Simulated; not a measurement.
# Cs2PdHgCl6 at 4 levels of theory: results, times and hardware

The system is a crystal of composition Cs2PdHgCl6. A run at the HSE06 level (10 atoms, 4×4×4 k mesh) needed 2.8 min, on one NVIDIA H100 GPU and 2 threads of an AMD EPYC 7R13 (Zen 3).

Cell: 10 atoms, space group I4/mmm, edges of 7.550 Å, angles of 120.5°, 120.5° and 89.1°, 30.19 Å³ per atom. Single points with forces and stress, run with an electronic-structure code. Settings: no spin polarisation.

| Method | Basis | k mesh | Gap (eV) | Pressure (GPa) | Largest force (eV/Å) | Wall time | Hardware | Notes |
| --- | --- | --- | --- | --- | --- | --- | --- | --- |
| PBE | PAW, 420 eV | 6×6×6 | 1.17 | 1.2 | 0.141 | 24 s | 2 threads, AMD EPYC 7R13 (Zen 3) | also bands on a path |
| r²SCAN | PAW, 500 eV | 4×4×4 | 1.39 | 0.0 | 0.002 | 20 s | 2 threads, Arm Neoverse V1 |  |
| HSE06 | PAW, 420 eV | 4×4×4 | 2.45 | 0.3 | 0.297 | 2.8 min | 1 × NVIDIA H100 + 2 threads, AMD EPYC 7R13 (Zen 3) | also bands on a path |
| PBE0 | PAW, 420 eV | 4×4×4 | 3.18 | 0.3 | 0.317 | 2.4 min | 1 × NVIDIA H100 + 2 threads, AMD EPYC 7R13 (Zen 3) | also bands on a path |

No ratio to PBE is drawn for r²SCAN, HSE06 or PBE0, since the runs differ in hardware and settings.

Starting cell: 10 atoms, space group I4/mmm, edges of 7.562 Å, angles of 121.1°, 121.1° and 88.1°, 30.03 Å³ per atom. Relaxations of cell and atoms, run with an electronic-structure code. Settings: no spin polarisation.

| Method | Basis | k mesh | Relaxed volume (Å³/atom) | Gap (eV) | Wall time | Hardware |
| --- | --- | --- | --- | --- | --- | --- |
| PBE | PAW, 420 eV | 4×4×4 | 32.23 | 1.34 | 32 s | 2 threads, AMD EPYC 7R13 (Zen 3) |
| r²SCAN | PAW (an earlier set), 500 eV | 6×6×6 | 30.20 | 1.34 | 91 s | 4 threads, Intel Xeon Platinum 8375C (Ice Lake) |

No ratio is drawn from the two times, since the runs differ in hardware and settings.

The r²SCAN (relaxation) run was launched with `dft run input.yaml --threads 4 --pin off --max-ram 10240MiB --backend cpu --events-out ev --progress --plain --runs-dir out`.

Times are wall-clock times, each measured once on a shared host, where other jobs can slow it. Other jobs may have used the GPU too. The times of the program are those of a development build of December 2026. Gaps are read on the k mesh, which can miss the band edges. Results belong to these settings; their convergence is not shown here.
